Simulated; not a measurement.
# C2H6BeGe at 2 levels of theory: results, times and hardware

C2H6BeGe has 10 atoms, and is taken here as neutral and with spin multiplicity 1. A run at the r²SCAN-D4/def2-SVP level (99 basis functions) took 2.1 s, on 2 threads of an Arm Neoverse V1. Every run below took under ten seconds.

Neighbour distances include: Ge–C 2.00 Å, Be–Ge 2.65 Å, C–C 1.34 Å, Be–C 2.00 to 2.15 Å. Single points, run with an electronic-structure code. Each run used 2 threads of an Arm Neoverse V1.

| Method | Basis | Energy (hartree) | Wall time | Notes |
| --- | --- | --- | --- | --- |
| r²SCAN-D4 | def2-SVP (99 functions) | −2171.07198 | 2.1 s | no search from other starts |
| HF | STO-3G (39 functions) | −2144.37274 | 0.20 s |  |

No ratio is drawn from the two times, since the runs differ in settings.

The r²SCAN-D4/def2-SVP run was launched with `dft run input.yaml --threads 2 --pin off --max-ram 4350MiB --events-out events.jsonl --progress --plain --runs-dir runs`.

Times are wall-clock times, each measured once on a shared host, where other jobs can slow it. The times of the program are those of a development build of December 2026. Unless noted, its times include a search for a lower state from other starts. Results belong to these settings; their convergence is not shown here.
